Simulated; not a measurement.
Hf2H8O8: results and run times by method

Hf2H8O8 has 18 atoms, and is taken here with a charge of −1 and with spin multiplicity 2. A run at the HSE06-D3(BJ)/def2-TZVP level (376 basis functions) needed 9.0 s, on one NVIDIA H100 GPU and 2 threads of an AMD EPYC 7R13 (Zen 3). Every run below took under ten seconds.

Neighbour distances: Hf–Hf 3.65 Å, Hf–O 1.95 to 2.19 Å, O–H 0.96 to 0.97 Å. Single points, run with an electronic-structure code. Settings: def2-TZVP (376 functions); unrestricted; core potential. Each run used one NVIDIA H100 GPU and 2 threads of an AMD EPYC 7R13 (Zen 3).

Method        Energy (hartree)  Wall time  Notes
PBE-D4        −702.90560        3.3 s      no search from other starts; started from an earlier run
HSE06-D3(BJ)  −702.78377        9.0 s
PBE0-D4       −702.81358        4.4 s      no search from other starts
ωB97M-V       −703.14234        9.0 s      no search from other starts; started from an earlier run

No ratio to PBE-D4 is drawn for HSE06-D3(BJ), PBE0-D4 or ωB97M-V, because of different settings or a start from an earlier run. The highest filled level lies above zero in at least one run, where the extra charge is then held only by the finite basis.

The HSE06-D3(BJ) run was launched with:
    dft run in.yaml --threads 2 --pin off --events-out ev --progress --plain --max-ram 20480MiB --backend cuda --devices 0, --max-vram 18GiB

Times are wall-clock times, each measured once on a host shared with other jobs, which makes it rough. Other jobs may have used the GPU too. The times of the program are those of a development build of December 2026. Unless noted, its times include a search for a lower state from other starts. Results belong to these settings; their convergence is not shown here.
